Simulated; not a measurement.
C5H5BClN at 3 levels of theory: results, times and hardware

C5H5BClN (SMILES Bc1cnccc1Cl) has 13 atoms, and is taken here as neutral and with spin multiplicity 1. A run at the CCSD(T)/def2-SVP level (141 basis functions) finished in 16 s, on 2 threads of an Intel Xeon 6975P-C (Granite Rapids). Every run below took under a minute.

Neighbour distances include: C–Cl 1.74 Å, C–N 1.33 to 1.34 Å, C–C 1.39 to 1.42 Å, B–C 1.54 Å. Single points, computed with an electronic-structure code. Each run used 2 threads of an Intel Xeon 6975P-C (Granite Rapids).

Method   Basis                       Energy (hartree)  Correlation energy (hartree)  Wall time  Notes
MP2      def2-TZVPP (329 functions)  −732.23134        −1.25878                      11 s       12 frozen orbitals
CCSD(T)  def2-SVP (141 functions)    −731.62364        −1.10903                      16 s       12 frozen orbitals

No ratio is drawn from the two times, since the runs differ in settings.

Another geometry was used too. Neighbour distances include: C–Cl 1.72 Å, C–N 1.32 Å, C–C 1.39 to 1.41 Å, B–C 1.55 Å. Single point, computed with an electronic-structure code. Settings: def2-SVP (141 functions); no search from other starts. r²SCAN-D4 took 1.6 s on 2 threads of an Intel Xeon 6975P-C (Granite Rapids). Result: energy −732.78133 hartree, HOMO–LUMO gap 3.24 eV.

The CCSD(T)/def2-SVP run was launched with:
    dft run input.yaml --threads 2 --pin off --max-ram 5220MiB --events-out events.jsonl --progress --plain --runs-dir runs

Times are wall-clock times, each measured once on a host shared with other jobs, which makes it rough. The program was a development build of December 2026, and later builds may differ in speed. Unless noted, its times include a search for a lower state from other starts. The results hold for the settings shown, and need not be converged.
